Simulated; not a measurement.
PbCNH6Br3 at 2 levels of theory: results, times and hardware

The system is a periodic cell of composition PbCNH6Br3. A run at the r²SCAN level (48 atoms, 4×4×4 k mesh) took 14 min, on 8 threads of an Intel Xeon at 2.5 GHz (Skylake/Cascade Lake).

Cell: 48 atoms, space group Pnma, edges of 7.835, 11.875 and 8.667 Å, angles of 90°, 16.80 Å³ per atom. Single points, computed with an electronic-structure code. Settings: a 4×4×4 k mesh; no spin polarisation. Each run used 8 threads of an Intel Xeon at 2.5 GHz (Skylake/Cascade Lake).

Method  Basis        Gap (eV)  Pressure (GPa)  Largest force (eV/Å)  Wall time  Notes
PBEsol  PAW, 420 eV  1.92      –               –                     1.9 min    started from an earlier run; also analysis of states
r²SCAN  PAW, 500 eV  2.36      0.1             0.657                 14 min     also forces, stress, bands on a path, DOS, populations and fields on a grid

No ratio is drawn from the two times, since the runs differ in settings. The forces show that the atoms are well away from equilibrium.

The r²SCAN run was launched with:
    dft run input.yaml --threads 8 --pin off --max-ram 22528MiB --backend cpu --events-out ev --progress --plain --runs-dir out

Times are wall-clock times, each measured once on a host shared with other jobs, which makes it rough. The times of the program are those of a development build of December 2026. Gaps are read on the k mesh, which can miss the band edges. The results hold for the settings shown, and need not be converged.
